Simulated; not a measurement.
# How long does PBE0 take for CH8Sn?

CH8Sn has 10 atoms, and is taken here as neutral and with spin multiplicity 1. A geometry optimisation at the PBE0-D4/def2-SVP level (80 basis functions) needed 33 s, on 1 thread of an Arm Neoverse V1. Every run below took under a minute.

Neighbour distances at the start: Sn–C 2.15 Å, Sn–H 1.71 to 1.72 Å, C–H 1.10 Å, H–H 0.72 Å. No bond of normal length joins CH6Sn and H2, which come within 2.16 Å. Geometry optimisation, run with an electronic-structure code. Settings: def2-SVP (80 functions); core potential. PBE0-D4 took 33 s on 1 thread of an Arm Neoverse V1. Result: energy −257.06398 hartree, dipole 0.81 D.

Neighbour distances at the start: Sn–C 2.16 Å, Sn–H 1.73 Å, C–H 1.10 Å, H–H 0.71 Å. No bond of normal length joins CH6Sn and H2, which come within 2.12 Å. Geometry optimisation, computed with an electronic-structure code. Settings: def2-mTZVP (79 functions); core potential. PBE took 25 s on 1 thread of an Intel Xeon 6975P-C (Granite Rapids). Result: energy −257.07944 hartree, dipole 0.81 D.

The PBE0-D4/def2-SVP run was launched with `dft run input.yaml --threads 1 --pin off --max-ram 2048MiB --backend cpu --events-out ev --progress --plain --runs-dir out`.

Times are wall-clock times, each measured once on a host shared with other jobs, which makes it rough. The program was a development build of December 2026, and later builds may differ in speed. Unless noted, its times include a search for a lower state from other starts. The results hold for the settings shown, and need not be converged.
